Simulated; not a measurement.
PF2: results and run times by method

PF2 has 3 atoms, and is taken here as neutral and with spin multiplicity 4, which need not be its ground state. A run at the CCSD(T)/def2-QZVPP level (184 basis functions) finished in 3.5 s, on one NVIDIA H100 GPU and 2 threads of an AMD EPYC 7R13 (Zen 3).

Neighbour distances: P–F 1.58 Å. Single points, run with an electronic-structure code.

Method    Basis                       Energy (hartree)  Correlation energy (hartree)  Wall time  Hardware                                            Notes
PBE       cc-pVDZ (46 functions)      −540.46566        –                             5.5 s      1 thread, Intel Xeon at 2.5 GHz                     unrestricted
revPBE    cc-pVDZ (46 functions)      −540.67744        –                             2.6 s      1 thread, Intel Xeon at 2.5 GHz                     unrestricted
r²SCAN    cc-pVDZ (46 functions)      −540.70796        –                             6.5 s      1 thread, Intel Xeon at 2.5 GHz                     unrestricted
HF        cc-pVDZ (46 functions)      −539.41659        –                             1.8 s      1 thread, Intel Xeon at 2.5 GHz                     unrestricted
B3LYP     cc-pVDZ (46 functions)      −540.81336        –                             4.0 s      1 thread, Intel Xeon at 2.5 GHz                     unrestricted
PBE0      cc-pVDZ (46 functions)      −540.49008        –                             3.5 s      1 thread, Intel Xeon at 2.5 GHz                     unrestricted
ωB97M-V   cc-pVDZ (46 functions)      −540.72627        –                             12 s       1 thread, Intel Xeon at 2.5 GHz                     unrestricted
B2PLYP    cc-pVDZ (46 functions)      −540.52596        –                             5.5 s      1 thread, Intel Xeon at 2.5 GHz                     7 frozen orbitals; unrestricted
MP2       cc-pVDZ (46 functions)      −539.87460        −0.46263                      3.6 s      1 thread, Intel Xeon at 2.5 GHz                     no frozen orbitals; restricted open-shell; also forces
RPA@PBE   cc-pVDZ (46 functions)      −540.06008        −0.68783                      11 s       1 thread, Intel Xeon at 2.5 GHz                     7 frozen orbitals; unrestricted
CCSD(T)   cc-pVDZ (46 functions)      −539.88286        −0.46627                      7.5 s      1 thread, Intel Xeon at 2.5 GHz                     7 frozen orbitals; unrestricted
CCSD(T)   def2-QZVPP (184 functions)  −540.25250        −0.67957                      3.5 s      1 × NVIDIA H100 + 2 threads, AMD EPYC 7R13 (Zen 3)  7 frozen orbitals; unrestricted
CCSDT(Q)  cc-pVDZ (46 functions)      −539.88486        −0.46827                      2.8 min    1 thread, Intel Xeon at 2.5 GHz                     7 frozen orbitals; unrestricted

No ratio to PBE/cc-pVDZ is drawn for the higher levels, because of different hardware or settings or searches for a lower state. CCSDT(Q)/cc-pVDZ lies 2.00 millihartree below CCSD(T)/cc-pVDZ. A busy host probably lengthened several of these runs.

Another geometry was used too. Neighbour distances: P–F 1.64 Å. Single points, run with an electronic-structure code. Settings: cc-pVDZ (46 functions). Hardware for each run: 1 thread of an Arm Neoverse V1.

Method          Energy (hartree)  Wall time  Notes
PBE             −540.57519        0.93 s     unrestricted
SC-NEVPT2(5,5)  −539.97022        2.7 s      frozen core; restricted open-shell; also forces

No cost ratio is given, since the runs differ in settings.

The CCSD(T)/def2-QZVPP run was launched with:
    dft run in.yaml --threads 2 --pin off --events-out ev --progress --plain --max-ram 23808MiB --backend cuda --devices 0, --max-vram 18GiB

Each time is the wall time of a single run on a shared host, where other jobs can slow it. Other jobs may have used the GPU too. The program was a development build of December 2026, and later builds may differ in speed. Unless noted, its times include a search for a lower state from other starts. Results belong to these settings; their convergence is not shown here.
